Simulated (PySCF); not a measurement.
# How long does PBE0 take for C4H10GeSSi2?

C4H10GeSSi2 (SMILES [SiH3][SiH]([GeH3])c1cccs1) has 18 atoms, and is taken here as neutral and with spin multiplicity 1. An NMR calculation at the PBE0/pcSseg-1 level (231 basis functions) needed 57 s in PySCF, on 1 thread of an Arm Neoverse V2.

Neighbour distances include: Ge–Si 2.38 Å, Si–Si 2.35 Å, C–S 1.71 to 1.73 Å, Si–C 1.87 Å. NMR calculations, computed with PySCF 2.14.0 (with in-house routines). Settings: pcSseg-1 (231 functions); density fitting. Each one ran with 1 thread of an Arm Neoverse V2.

| Method | Mean C shielding (ppm) | Mean H shielding (ppm) | HOMO–LUMO gap (eV) | Wall time | Notes |
| --- | --- | --- | --- | --- | --- |
| CAM-B3LYP | 39.7 | 26.51 | 8.28 | 78 s |  |
| PBE0 | 45.6 | 26.32 | 6.00 | 57 s | continuum solvent, benzene |

No ratio is drawn from the two times, since the runs differ in settings.

Times are wall-clock times, each measured once on a host shared with other jobs, which makes it rough. The results hold for the settings shown, and need not be converged.
